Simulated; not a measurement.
# How long does PBE0 take for C4H12O3STi?

C4H12O3STi has 21 atoms, and is taken here with a charge of −1 and with spin multiplicity 2. A run at the PBE0-D4/def2-TZVP level (371 basis functions) finished in 3.5 min, on 4 threads of an Arm Neoverse V1. Every run below took under five minutes.

Neighbour distances include: Ti–S 2.31 Å, Ti–O 1.77 to 1.78 Å, C–S 1.84 Å, C–O 1.39 Å. Single points, run with an electronic-structure code. Settings: def2-TZVP (371 functions); unrestricted; no search from other starts. Each run used 4 threads of an Arm Neoverse V1.

| Method | Energy (hartree) | Wall time | Notes |
| --- | --- | --- | --- |
| LDA | −1626.81275 | 11 s | started from an earlier run |
| PBE-D4 | −1632.49209 | 20 s | started from an earlier run |
| PBE0-D4 | −1632.55474 | 3.5 min |  |

No ratio to PBE-D4 is drawn for PBE0-D4, since the runs differ in settings. The highest filled level lies above zero in at least one run, where the extra charge is then held only by the finite basis.

The PBE0-D4 run was launched with `dft run in.yaml --threads 4 --pin off --events-out ev --progress --plain --max-ram 6963MiB`.

Each time is the wall time of a single run on a shared host, where other jobs can slow it. The program was a development build of December 2026, and later builds may differ in speed. The results hold for the settings shown, and need not be converged.
